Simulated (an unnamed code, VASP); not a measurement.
# B2SbP: results and run times by method

The system is a crystal of composition B2SbP. A run at the HSE06 level (8 atoms, 4×4×4 k mesh) needed 9.1 min in the unnamed code, on 4 threads of an Intel Xeon at 2.5 GHz (Skylake/Cascade Lake).

Cell: 8 atoms, space group Cm, edges of 5.959, 5.959 and 6.021 Å, angles of 99.3°, 99.3° and 33.6°, 14.59 Å³ per atom. Single points with forces, stress and bands on a path, run with the unnamed code. Settings: no spin polarisation. Each run used 4 threads of an Intel Xeon at 2.5 GHz (Skylake/Cascade Lake).
- PBE (plane waves to 420 eV with PAW; 8×8×4 mesh): 21 s; gap 0.59 eV, pressure 1.3 GPa, largest force 0.087 eV/Å
- r²SCAN (plane waves to 500 eV with PAW; 8×8×4 mesh; also fields on a grid): 39 s; gap 0.72 eV, pressure 0.0 GPa, largest force 0.003 eV/Å
- HSE06 (plane waves to 420 eV with PAW; 4×4×4 mesh; also fields on a grid): 9.1 min; gap 1.19 eV, pressure −1.5 GPa, largest force 0.061 eV/Å
- PBE0 (plane waves to 420 eV with PAW; 4×4×4 mesh; also fields on a grid): 8.9 min; gap 1.87 eV, pressure −1.6 GPa, largest force 0.071 eV/Å

No ratio to PBE is drawn for r²SCAN, HSE06 or PBE0, since the runs differ in settings.

Starting cell: 8 atoms, space group Cm, edges of 5.978, 5.978 and 6.042 Å, angles of 99.3°, 99.3° and 33.6°, 14.74 Å³ per atom. Relaxation of cell and atoms, run with VASP 6.6.1. Settings: plane waves to 550 eV with PAW (B, P, Sb); an 8×8×4 k mesh; no spin polarisation. r²SCAN result: relaxed volume 14.60 Å³/atom, gap 0.72 eV.

The HSE06 run was launched with `dft run input.yaml --threads 4 --pin off --max-ram 6451MiB --backend cpu --events-out ev --progress --plain --runs-dir out`.

Times are wall-clock times, each measured once on a shared host, where other jobs can slow it. The unnamed code was a development build of December 2026, and later builds may differ in speed. Gaps are read on the k mesh, which can miss the band edges. Results belong to these settings; their convergence is not shown here.
